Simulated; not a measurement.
# Timings for Si2NH8OCl2F: PBE, CCSD(T) and more

Si2NH8OCl2F has 15 atoms, and is taken here as neutral and with spin multiplicity 1. A run at the CCSD(T)/def2-TZVPP level (373 basis functions) needed 10 s, on one NVIDIA H100 GPU and 4 threads of an AMD EPYC 7R13 (Zen 3).

Neighbour distances include: Si–Cl 2.08 to 2.14 Å, Si–Si 2.34 Å, Si–F 1.62 Å, Si–N 2.09 Å. No bond of normal length joins Si2NH6Cl2F and H2O, which come within 1.97 Å. The geometry need not be a minimum. Single points, computed with an electronic-structure code.

| Method | Basis | Energy (hartree) | Correlation energy (hartree) | HOMO–LUMO gap (eV) | Wall time | Hardware | Notes |
| --- | --- | --- | --- | --- | --- | --- | --- |
| LDA | def2-TZVPP (373 functions) | −1727.40138 | – | – | 5.5 s | 1 × NVIDIA H100 + 4 threads, AMD EPYC 7R13 (Zen 3) |  |
| PBE-D4 | def2-TZVPP (373 functions) | −1733.44762 | – | – | 4.0 s | 1 × NVIDIA H100 + 4 threads, AMD EPYC 7R13 (Zen 3) |  |
| B97M-V | def2-TZVPP (373 functions) | −1733.90786 | – | – | 8.0 s | 1 × NVIDIA H100 + 4 threads, AMD EPYC 7R13 (Zen 3) |  |
| r²SCAN-D4 | def2-TZVPP (373 functions) | −1734.14454 | – | – | 3.4 s | 1 × NVIDIA H100 + 4 threads, AMD EPYC 7R13 (Zen 3) |  |
| HF | STO-3G (59 functions) | −1710.73752 | – | – | 0.30 s | 4 threads, AMD EPYC 7R13 (Zen 3) |  |
| B3LYP-D4 | def2-TZVPP (373 functions) | −1734.45859 | – | – | 4.4 s | 1 × NVIDIA H100 + 4 threads, AMD EPYC 7R13 (Zen 3) |  |
| PBE0-D4 | def2-TZVPP (373 functions) | −1733.58470 | – | 7.29 | 6.0 s | 1 × NVIDIA H100 + 4 threads, AMD EPYC 7R13 (Zen 3) |  |
| ωB97M-V | def2-TZVPP (373 functions) | −1734.19414 | – | – | 6.0 s | 1 × NVIDIA H100 + 4 threads, AMD EPYC 7R13 (Zen 3) |  |
| PBE-QIDH | def2-TZVPP (373 functions) | −1733.21341 | – | – | 6.0 s | 1 × NVIDIA H100 + 4 threads, AMD EPYC 7R13 (Zen 3) | 23 frozen orbitals |
| MP2 | def2-QZVPP (691 functions) | −1732.16366 | −1.50591 | – | 5.0 s | 1 × NVIDIA H100 + 4 threads, AMD EPYC 7R13 (Zen 3) | 23 frozen orbitals |
| RPA@PBE | def2-TZVPP (373 functions) | −1732.75631 | −2.24740 | – | 3.8 s | 1 × NVIDIA H100 + 4 threads, AMD EPYC 7R13 (Zen 3) | 23 frozen orbitals |
| CCSD(T) | def2-TZVPP (373 functions) | −1732.11094 | −1.50744 | – | 10 s | 1 × NVIDIA H100 + 4 threads, AMD EPYC 7R13 (Zen 3) | 23 frozen orbitals |

No ratio to PBE-D4/def2-TZVPP is drawn for the higher levels, because of different settings or a GPU on a shared host.

The CCSD(T)/def2-TZVPP run was launched with `dft run in.yaml --threads 4 --pin off --events-out ev --progress --plain --max-ram 66560MiB --backend cuda --devices 0, --max-vram 37GiB`.

Times are wall-clock times, each measured once on a shared host, where other jobs can slow it. Other jobs may have used the GPU too. The program was a development build of December 2026, and later builds may differ in speed. Unless noted, its times include a search for a lower state from other starts. Results belong to these settings; their convergence is not shown here.
